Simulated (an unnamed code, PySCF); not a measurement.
Timings for CH7BN2O: PBE, CCSD(T) and more

CH7BN2O (SMILES NB(N)CO) has 12 atoms, and is taken here as neutral and with spin multiplicity 1. A run at the CCSD(T)/def2-TZVPP level (253 basis functions) needed 2.9 min in the unnamed code, on 4 threads of an Arm Neoverse V1.

Neighbour distances include: C–O 1.43 Å, B–N 1.41 Å, B–C 1.59 Å, O–H 0.96 Å. Single points, computed with the unnamed code. Hardware for each run: 4 threads of an Arm Neoverse V1.

Method     Basis                       Energy (hartree)  Correlation energy (hartree)  HOMO–LUMO gap (eV)  Dipole (D)  Wall time  Notes
PBE-D4     def2-TZVPP (253 functions)  −251.78472        –                             5.54                2.42        2.6 s      also forces
r²SCAN-D4  def2-TZVPP (253 functions)  −251.95021        –                             6.54                2.45        4.7 s      also forces
B3LYP-D4   def2-TZVPP (253 functions)  −252.11353        –                             7.16                2.48        4.2 s      also forces
PBE0-D4    def2-TZVPP (253 functions)  −251.80396        –                             7.74                –           2.7 s
ωB97X-V    def2-TZVPP (253 functions)  −252.01150        –                             11.98               –           7.5 s
B2PLYP     def2-TZVPP (253 functions)  −251.89136        –                             –                   –           5.5 s      5 frozen orbitals
MP2        def2-QZVPP (495 functions)  −251.60432        −1.00977                      –                   –           26 s       5 frozen orbitals
CCSD(T)    def2-TZVPP (253 functions)  −251.59377        −1.01149                      –                   –           2.9 min    5 frozen orbitals

On like hardware and at like settings, r²SCAN-D4/def2-TZVPP took about 1.8 times as long as PBE-D4/def2-TZVPP, and B3LYP-D4/def2-TZVPP about 1.6 times. No ratio to PBE-D4/def2-TZVPP is drawn for the other higher levels, since the runs differ in settings.

Another geometry was used too. Neighbour distances include: C–O 1.42 Å, B–N 1.41 Å, B–C 1.60 Å, O–H 0.96 Å. NMR calculations, computed with PySCF 2.14.0 (with in-house routines). Settings: pcSseg-2 (278 functions); density fitting. Each one ran with 1 thread of an Arm Neoverse V2.

Method  Mean C shielding (ppm)  Mean H shielding (ppm)  HOMO–LUMO gap (eV)
PBE     118.4                   29.00                   5.31
B3LYP   119.7                   29.23                   6.87

The CCSD(T)/def2-TZVPP run was launched with:
    dft run in.yaml --threads 4 --pin off --events-out ev --progress --plain --max-ram 10444MiB

Each time is the wall time of a single run on a host shared with other jobs, which makes it rough. The unnamed code was a development build of December 2026, and later builds may differ in speed. Unless noted, its times include a search for a lower state from other starts. The results hold for the settings shown, and need not be converged.
